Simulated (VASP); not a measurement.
How long does r²SCAN take for K2TiBr6?

The system is a crystal of composition K2TiBr6. A run at the r²SCAN level (9 atoms, 5×5×5 k mesh) took 19 min in VASP, with 1 MPI rank on an Intel Xeon Platinum 8375C (Ice Lake).

Cell: 9 atoms, space group Fm-3m, edges of 7.157 Å, angles of 60°, 28.80 Å³ per atom. Single point with forces and stress, computed with VASP 6.6.1. Settings: plane waves to 550 eV with PAW (Br, K_sv, Ti_sv); a 5×5×5 k mesh; no spin polarisation. r²SCAN took 19 min with 1 MPI rank on an Intel Xeon Platinum 8375C (Ice Lake). Result: gap 1.82 eV, pressure 4.0 GPa, largest force 0.989 eV/Å.

The forces show that the atoms are well away from equilibrium. The time of r²SCAN includes a first step with PBE, which took 4.8 min.

Another cell: 9 atoms, space group Fm-3m, edges of 7.085 Å, angles of 60°, 27.94 Å³ per atom. Single point with forces, stress and fields on a grid, run with VASP 6.6.1. Settings: plane waves to 520 eV with PAW (Br, K_sv, Ti_sv); a 3×3×3 k mesh; no spin polarisation. PBE took 2.3 min with 1 MPI rank on an Intel Xeon 6975P-C (Granite Rapids). Result: gap 1.49 eV, pressure 6.5 GPa, largest force 1.344 eV/Å.

The forces show that the atoms are well away from equilibrium.

Each step of the r²SCAN run was launched with:
    mpirun -np 1 vasp_std > vasp.out

Each time is the wall time of a single run on a shared host, where other jobs can slow it. Gaps are read on the k mesh, which can miss the band edges. The results hold for the settings shown, and need not be converged.
